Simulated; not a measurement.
# The cost of calculations on In30Sn2P32

The system is a supercell of composition In30Sn2P32. A run at the r²SCAN level (64 atoms, 1×1×1 shifted k mesh) took 7.9 s, on one NVIDIA GB300 GPU and 8 threads of an Arm Neoverse V2. Every run below took under a minute.

Cell: 64 atoms, edges of 11.756 Å, angles of 90°, 25.39 Å³ per atom. Single point with forces, populations and analysis of states, run with an electronic-structure code. Settings: plane waves to 500 eV with PAW; a 1×1×1 shifted k mesh; no spin polarisation; symmetry off. r²SCAN took 7.9 s on one NVIDIA GB300 GPU and 8 threads of an Arm Neoverse V2. Result: gap 0.07 eV, largest force 0.050 eV/Å.

Starting cell: 64 atoms, edges of 11.756 Å, angles of 90°, 25.39 Å³ per atom. Its atoms' positions may differ from those above. Relaxation of the atoms, computed with an electronic-structure code. Further output: populations. Settings: plane waves to 420 eV with PAW; a 1×1×1 shifted k mesh; no spin polarisation; symmetry off. PBEsol took 11 s on one NVIDIA GB300 GPU and 8 threads of an Arm Neoverse V2. Result: gap 0.18 eV.

The r²SCAN run was launched with `dft run in.yaml --threads 8 --pin off --max-ram 118750MiB --runs-dir r --events-out ev --progress --plain --backend cuda --devices 0,`.

Times are wall-clock times, each measured once on a host shared with other jobs, which makes it rough. Other jobs may have used the GPU too. The times of the program are those of a development build of December 2026. Gaps lie between the cell's highest filled and lowest empty level on the k mesh. The results hold for the settings shown, and need not be converged.
